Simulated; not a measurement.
# C2H5Ge: results and run times by method

C2H5Ge (SMILES C=[CH][GeH2]) has 8 atoms, and is taken here as neutral and with spin multiplicity 2. A run at the CCSD(T)/def2-TZVPP level (180 basis functions) needed 47 s, on 4 threads of an Intel Xeon 6975P-C (Granite Rapids). Every run below took under a minute.

Neighbour distances: Ge–C 1.92 Å, C–C 1.33 Å, Ge–H 1.54 Å, C–H 1.09 Å. Single points, computed with an electronic-structure code. Settings: unrestricted. Hardware for each run: 4 threads of an Intel Xeon 6975P-C (Granite Rapids).

| Method | Basis | Energy (hartree) | Correlation energy (hartree) | Dipole (D) | Wall time | Notes |
| --- | --- | --- | --- | --- | --- | --- |
| LDA | def2-TZVPP (180 functions) | −2152.25249 | – | – | 0.90 s |  |
| revPBE-D4 | def2-TZVPP (180 functions) | −2156.01176 | – | – | 1.2 s |  |
| B97M-V | def2-TZVPP (180 functions) | −2155.79029 | – | – | 4.0 s |  |
| r²SCAN-D4 | def2-TZVPP (180 functions) | −2156.11941 | – | 0.67 | 2.4 s | also forces |
| CAM-B3LYP-D4 | def2-TZVPP (180 functions) | −2156.25281 | – | – | 2.5 s |  |
| HSE06-D4 | def2-TZVPP (180 functions) | −2155.81325 | – | – | 2.5 s |  |
| PBE0-D4 | def2-TZVPP (180 functions) | −2155.81794 | – | – | 2.4 s |  |
| B2PLYP | def2-TZVPP (180 functions) | −2155.73097 | – | – | 3.0 s | 11 frozen orbitals |
| MP2 | def2-QZVPP (353 functions) | −2154.86927 | −0.84015 | – | 11 s | 11 frozen orbitals |
| RPA@PBE | def2-TZVPP (180 functions) | −2154.87813 | −0.94557 | – | 3.9 s | 11 frozen orbitals |
| CCSD(T) | def2-TZVPP (180 functions) | −2154.60071 | −0.61725 | – | 47 s | 11 frozen orbitals |

No ratio to LDA/def2-TZVPP is drawn for the higher levels, because of different settings or searches for a lower state.

The CCSD(T)/def2-TZVPP run was launched with `dft run in.yaml --threads 4 --pin off --events-out ev --progress --plain --max-ram 10444MiB`.

Times are wall-clock times, each measured once on a host shared with other jobs, which makes it rough. The times of the program are those of a development build of December 2026. Unless noted, its times include a search for a lower state from other starts. The results hold for the settings shown, and need not be converged.
